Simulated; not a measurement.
Timings for C6H16N2: BLYP, CCSD(T) and more

C6H16N2 (SMILES CCNCCNCC) has 24 atoms, and is taken here as neutral and with spin multiplicity 1. A run at the CCSD(T)/def2-TZVPP level (472 basis functions) finished in 34 s, on one NVIDIA H100 GPU and 4 threads of an AMD EPYC 7R13 (Zen 3). Every run below took under a minute.

Neighbour distances: C–N 1.45 Å, C–C 1.51 to 1.52 Å, N–H 1.01 Å, C–H 1.09 to 1.10 Å. Single points, computed with an electronic-structure code. Each run used one NVIDIA H100 GPU and 4 threads of an AMD EPYC 7R13 (Zen 3).

Method     Basis                       Energy (hartree)  Correlation energy (hartree)  HOMO–LUMO gap (eV)  Dipole (D)  Wall time  Notes
BLYP-D4    def2-TZVPP (472 functions)  −347.73840        –                             4.92                –           2.9 s
revPBE-D4  def2-TZVPP (472 functions)  −347.83419        –                             5.05                –           2.6 s
B97M-V     def2-TZVPP (472 functions)  −347.87675        –                             5.61                –           4.0 s
r²SCAN-D4  def2-TZVPP (472 functions)  −347.67894        –                             5.98                1.44        3.5 s      also forces
BHLYP-D4   def2-TZVPP (472 functions)  −347.68766        –                             9.14                –           2.6 s
HSE06-D4   def2-TZVPP (472 functions)  −347.46143        –                             6.42                –           3.3 s
PBE0-D4    def2-TZVPP (472 functions)  −347.48364        –                             7.20                –           2.7 s
B2PLYP     def2-TZVPP (472 functions)  −347.56846        –                             –                   –           3.1 s      8 frozen orbitals
MP2        def2-QZVPP (936 functions)  −347.12374        −1.57451                      –                   –           6.0 s      8 frozen orbitals
RPA@PBE    def2-TZVPP (472 functions)  −347.90802        −2.45356                      –                   –           5.5 s      8 frozen orbitals
CCSD(T)    def2-TZVPP (472 functions)  −347.15235        −1.61989                      –                   –           34 s       8 frozen orbitals

No ratio to BLYP-D4/def2-TZVPP is drawn for the higher levels, because of different settings or a GPU on a shared host.

The CCSD(T)/def2-TZVPP run was launched with:
    dft run in.yaml --threads 4 --pin off --events-out ev --progress --plain --max-ram 63488MiB --backend cuda --devices 0, --max-vram 37GiB

Each time is the wall time of a single run on a host shared with other jobs, which makes it rough. Other jobs may have used the GPU too. The program was a development build of December 2026, and later builds may differ in speed. Unless noted, its times include a search for a lower state from other starts. The results hold for the settings shown, and need not be converged.
